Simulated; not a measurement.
CFGeO2 at 2 levels of theory: results, times and hardware

CFGeO2 (SMILES [C][O].[O][Ge][F]) has 5 atoms, and is taken here as neutral and with spin multiplicity 2. A run at the r²SCAN-D4/def2-SVP level (88 basis functions) took 3.9 s, on 1 thread of an Intel Xeon Platinum 8488C (Sapphire Rapids).

Neighbour distances: Ge–F 1.88 Å, Ge–O 1.61 Å, C–O 1.12 Å. No bond of normal length joins CO and GeOF, which come within 2.59 Å. Single points, computed with an electronic-structure code. Settings: unrestricted. Each run used 1 thread of an Intel Xeon Platinum 8488C (Sapphire Rapids).

Method     Basis                    Energy (hartree)  Wall time  Notes
r²SCAN-D4  def2-SVP (88 functions)  −2364.72064       3.9 s      no search from other starts
HF         STO-3G (38 functions)    −2334.80151       3.0 s

No ratio is drawn from the two times, since the runs differ in settings.

The r²SCAN-D4/def2-SVP run was launched with:
    dft run input.yaml --threads 1 --pin off --max-ram 2610MiB --events-out events.jsonl --progress --plain --runs-dir runs

Each time is the wall time of a single run on a shared host, where other jobs can slow it. The program was a development build of December 2026, and later builds may differ in speed. Unless noted, its times include a search for a lower state from other starts. Results belong to these settings; their convergence is not shown here.
